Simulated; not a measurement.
# How long does r²SCAN take for BSi2F2?

BSi2F2 (SMILES F[Si]B(F)[Si]) has 5 atoms, and is taken here as neutral and with spin multiplicity 2. A run at the r²SCAN-D4/def2-SVP level (78 basis functions) took 12 s, on 1 thread of an AMD EPYC (Zen 3). Every run below took under a minute.

Neighbour distances: Si–F 1.69 Å, B–Si 1.90 Å, B–F 1.39 Å. Single points, run with an electronic-structure code. Settings: unrestricted. Each one ran with 1 thread of an AMD EPYC (Zen 3).

| Method | Basis | Energy (hartree) | Wall time | Notes |
| --- | --- | --- | --- | --- |
| r²SCAN-D4 | def2-SVP (78 functions) | −802.95569 | 12 s | no search from other starts |
| HF | STO-3G (33 functions) | −791.54347 | 6.3 s |  |

No ratio is drawn from the two times, since the runs differ in settings. ⟨S²⟩ of the unrestricted determinant reaches 1.27, against 0.75 for a pure spin state.

The r²SCAN-D4/def2-SVP run was launched with `dft run input.yaml --threads 1 --pin off --max-ram 2610MiB --events-out events.jsonl --progress --plain --runs-dir runs`.

Each time is the wall time of a single run on a shared host, where other jobs can slow it. The times of the program are those of a development build of December 2026. Unless noted, its times include a search for a lower state from other starts. Results belong to these settings; their convergence is not shown here.
